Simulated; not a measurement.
# The cost of calculations on WB62N64

The system is a supercell of composition WB62N64 with a charge of +1 per cell. A run at the HSE06 level (127 atoms, 1×1×1 shifted k mesh) finished in 59 s, on one NVIDIA H100 GPU and 4 threads of an AMD EPYC 7R13 (Zen 3), building on an earlier run.

Cell: 127 atoms, edges of 9.953, 9.953 and 12.991 Å, angles of 90°, 90° and 120°, 8.78 Å³ per atom. Single points with forces, run with an electronic-structure code. Settings: spin-polarised; total moment held. Each run used one NVIDIA H100 GPU and 4 threads of an AMD EPYC 7R13 (Zen 3).

| Method | Basis | k mesh | Gap (eV) | Largest force (eV/Å) | Net moment (μB) | Wall time | Notes |
| --- | --- | --- | --- | --- | --- | --- | --- |
| PBE | PAW (an earlier set), 420 eV | 2×2×2 shifted | 0.46 | 0.085 | 1.00 | 25 s | started from an earlier run; also populations, field gradients and analysis of states |
| r²SCAN | PAW (an earlier set), 500 eV | 1×1×1 shifted | 1.00 | 0.767 | 1.00 | 5.0 s |  |
| HSE06 | PAW (an earlier set), 420 eV | 1×1×1 shifted | 1.80 | 1.292 | 1.00 | 59 s | started from an earlier run; also populations, field gradients and analysis of states |

No ratio to PBE is drawn for r²SCAN or HSE06, since the runs differ in settings.

Times are wall-clock times, each measured once on a shared host, where other jobs can slow it. Other jobs may have used the GPU too. The program was a development build of December 2026, and later builds may differ in speed. With spin, its times can include a search for a lower state. Gaps lie between the cell's highest filled and lowest empty level on the k mesh. The 1×1×1 mesh is coarse, and a denser one would cost more. Results belong to these settings; their convergence is not shown here.
